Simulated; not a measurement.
The cost of calculations on InHCl3F

InHCl3F has 6 atoms, and is taken here as neutral and with spin multiplicity 1. A geometry optimisation at the B3LYP-D4/def2-SVP level (99 basis functions) finished in 63 s, on 2 threads of an Arm Neoverse V1. Every run below took under five minutes.

Neighbour distances at the start: In–Cl 2.33 Å, In–F 1.93 Å, Cl–H 1.34 Å. No bond of normal length joins InCl2F and HCl, which come within 2.12 Å. Geometry optimisation, run with an electronic-structure code. Settings: def2-SVP (99 functions); core potential. B3LYP-D4 took 63 s on 2 threads of an Arm Neoverse V1. Result: energy −1670.94028 hartree, dipole 1.48 D.

Neighbour distances at the start: In–Cl 2.31 Å, In–F 1.97 Å, Cl–H 1.30 Å. No bond of normal length joins InCl2F and HCl, which come within 2.18 Å. Geometry optimisation, computed with an electronic-structure code. Settings: def2-SVP (99 functions); core potential. HF took 11 s on 2 threads of an Intel Xeon 6975P-C (Granite Rapids). Result: energy −1667.36196 hartree, dipole 1.94 D.

The B3LYP-D4 run was launched with:
    dft run input.yaml --threads 2 --pin off --max-ram 3072MiB --backend cpu --events-out ev --progress --plain --runs-dir out

Each time is the wall time of a single run on a host shared with other jobs, which makes it rough. The program was a development build of December 2026, and later builds may differ in speed. Unless noted, its times include a search for a lower state from other starts. The results hold for the settings shown, and need not be converged.
